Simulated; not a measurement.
Timings for C6H3N3O: r²SCAN, CCSD(T) and more

C6H3N3O (SMILES N#Cc1nccc(C=O)n1) has 13 atoms, and is taken here as neutral and with spin multiplicity 1. A run at the CCSD(T)/def2-SVP level (155 basis functions) finished in 2.2 min, on 2 threads of an Arm Neoverse V1.

Neighbour distances: C–O 1.20 Å, C–N 1.16 to 1.33 Å, C–C 1.39 to 1.50 Å, C–H 1.09 to 1.12 Å. Single points, computed with an electronic-structure code. Each one ran with 2 threads of an Arm Neoverse V1.

Method   Basis                       Energy (hartree)  Correlation energy (hartree)  Wall time  Notes
MP2      def2-TZVPP (352 functions)  −469.02005        −1.70929                      29 s       10 frozen orbitals
CCSD(T)  def2-SVP (155 functions)    −468.26598        −1.49013                      2.2 min    10 frozen orbitals

No cost ratio is given, since the runs differ in settings.

Another geometry was used too. Neighbour distances: C–O 1.20 Å, C–N 1.14 to 1.33 Å, C–C 1.39 to 1.49 Å, C–H 1.08 to 1.10 Å. Single point, computed with an electronic-structure code. Settings: def2-SVP (155 functions); no search from other starts. r²SCAN-D4 took 4.5 s on 2 threads of an Arm Neoverse V1. Result: energy −469.27117 hartree, HOMO–LUMO gap 2.86 eV.

The CCSD(T)/def2-SVP run was launched with:
    dft run input.yaml --threads 2 --pin off --max-ram 5220MiB --events-out events.jsonl --progress --plain --runs-dir runs

Times are wall-clock times, each measured once on a shared host, where other jobs can slow it. The times of the program are those of a development build of December 2026. Unless noted, its times include a search for a lower state from other starts. The results hold for the settings shown, and need not be converged.
